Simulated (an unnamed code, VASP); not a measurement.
# What r²SCAN cost for PbTeI6

The system is a crystal of composition PbTeI6. A relaxation of cell and atoms at the r²SCAN+rVV10 level (8 atoms, 4×4×4 k mesh) took 5.0 min in the unnamed code, on 4 threads of an Arm Neoverse N1.

Starting cell: 8 atoms, space group R-3, edges of 7.375, 7.375 and 8.090 Å, angles of 62.9°, 90° and 60°, 40.53 Å³ per atom. Relaxation of cell and atoms, computed with the unnamed code. Settings: plane waves to 500 eV with PAW; a 4×4×4 k mesh; no spin polarisation. r²SCAN+rVV10 took 5.0 min on 4 threads of an Arm Neoverse N1. Result: relaxed volume 41.43 Å³/atom, gap 1.07 eV.

The cell is the same as at the start above. Single point with forces and stress, computed with VASP 6.6.1. Settings: plane waves to 520 eV with PAW (I, Pb_d, Te); a 4×4×4 k mesh; no spin polarisation; PBEsol with 1 MPI rank on an Intel Xeon. Result: gap 0.87 eV, pressure 0.0 GPa.

The r²SCAN+rVV10 run was launched with `dft run input.yaml --threads 4 --pin off --max-ram 4608MiB --backend cpu --events-out ev --progress --plain --runs-dir out`.

Each time is the wall time of a single run on a host shared with other jobs, which makes it rough. The unnamed code was a development build of December 2026, and later builds may differ in speed. Gaps are read on the k mesh, which can miss the band edges. Results belong to these settings; their convergence is not shown here.
